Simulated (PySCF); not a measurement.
# CH4NaO3S at 3 levels of theory: results, times and hardware

CH4NaO3S has 10 atoms, and is taken here with a charge of +1 and with spin multiplicity 1. A run at the PBE0-D3(BJ)/def2-TZVP level (217 basis functions) finished in 4.8 s in PySCF, on 1 thread of an AMD EPYC 9R45 (Zen 5).

Neighbour distances include: Na–S 2.85 Å, S–O 1.46 to 1.59 Å, C–S 1.76 Å, Na–O 2.34 to 2.44 Å. Single points, run with PySCF 2.14.0 (with in-house routines). Settings: def2-TZVP (217 functions); density fitting. Hardware for each run: 1 thread of an AMD EPYC 9R45 (Zen 5).
- B97-2: 4.8 s; energy −826.56447 hartree, HOMO–LUMO gap 8.60 eV
- CAM-B3LYP-D3(BJ): 6.1 s; energy −826.54585 hartree, HOMO–LUMO gap 10.80 eV
- PBE0-D3(BJ): 4.8 s; energy −826.11852 hartree, HOMO–LUMO gap 8.90 eV

Times are wall-clock times, each measured once on a shared host, where other jobs can slow it. The results hold for the settings shown, and need not be converged.
